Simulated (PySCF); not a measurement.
# C3H5GeN3O at 3 levels of theory: results, times and hardware

C3H5GeN3O (SMILES O=Cc1c[n]([GeH3])nn1) has 13 atoms, and is taken here as neutral and with spin multiplicity 1. An NMR calculation at the PBE0/pcSseg-1 level (185 basis functions) took 21 s in PySCF, on 1 thread of an Arm Neoverse V2. Every run below took under a minute.

Neighbour distances include: Ge–N 1.85 Å, C–O 1.20 Å, N–N 1.27 to 1.35 Å, C–N 1.34 to 1.36 Å. NMR calculations, run with PySCF 2.14.0 (with in-house routines). Settings: density fitting.

| Method | Basis | Mean C shielding (ppm) | Mean H shielding (ppm) | HOMO–LUMO gap (eV) | Wall time | Hardware | Notes |
| --- | --- | --- | --- | --- | --- | --- | --- |
| PBE | 3-21G (95 functions) | 70.7 | 25.83 | 3.25 | 18 s | 1 thread, Intel Xeon Platinum 8488C (Sapphire Rapids) | also fields on a grid |
| PBE0 | pcSseg-1 (185 functions) | 26.3 | 24.73 | 5.96 | 21 s | 1 thread, Arm Neoverse V2 | also field gradients |
| ωB97X | pcSseg-1 (185 functions) | 26.0 | 24.82 | 10.77 | 36 s | 1 thread, Intel Xeon Platinum 8488C (Sapphire Rapids) | continuum solvent, cyclohexane |

No ratio to PBE/3-21G is drawn for PBE0/pcSseg-1 or ωB97X/pcSseg-1, since the runs differ in hardware or settings.

Each time is the wall time of a single run on a host shared with other jobs, which makes it rough. Results belong to these settings; their convergence is not shown here.
